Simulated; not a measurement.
# What PBE and CAM-B3LYP cost for CH7NOSiSn

CH7NOSiSn (SMILES N[C]1([SnH3])O[SiH2]1) has 12 atoms, and is taken here as neutral and with spin multiplicity 1. A geometry optimisation at the CAM-B3LYP-D4/def2-SVP level (121 basis functions) needed 1.7 min, on 2 threads of an Arm Neoverse V1.

Neighbour distances at the start include: Sn–C 2.12 Å, Si–O 1.84 Å, Si–C 1.84 Å, C–O 1.40 Å. Geometry optimisations, computed with an electronic-structure code. Settings: def2-SVP (121 functions); core potential. Each run used 2 threads of an Arm Neoverse V1.

| Method | Energy (hartree) | Dipole (D) | Wall time |
| --- | --- | --- | --- |
| PBE | −675.43441 | 2.17 | 48 s |
| CAM-B3LYP-D4 | −675.70699 | 2.42 | 1.7 min |

No cost ratio is given, since the runs differ in settings.

The CAM-B3LYP-D4 run was launched with `dft run input.yaml --threads 2 --pin off --max-ram 3072MiB --backend cpu --events-out ev --progress --plain --runs-dir out`.

Times are wall-clock times, each measured once on a host shared with other jobs, which makes it rough. The times of the program are those of a development build of December 2026. Unless noted, its times include a search for a lower state from other starts. Results belong to these settings; their convergence is not shown here.
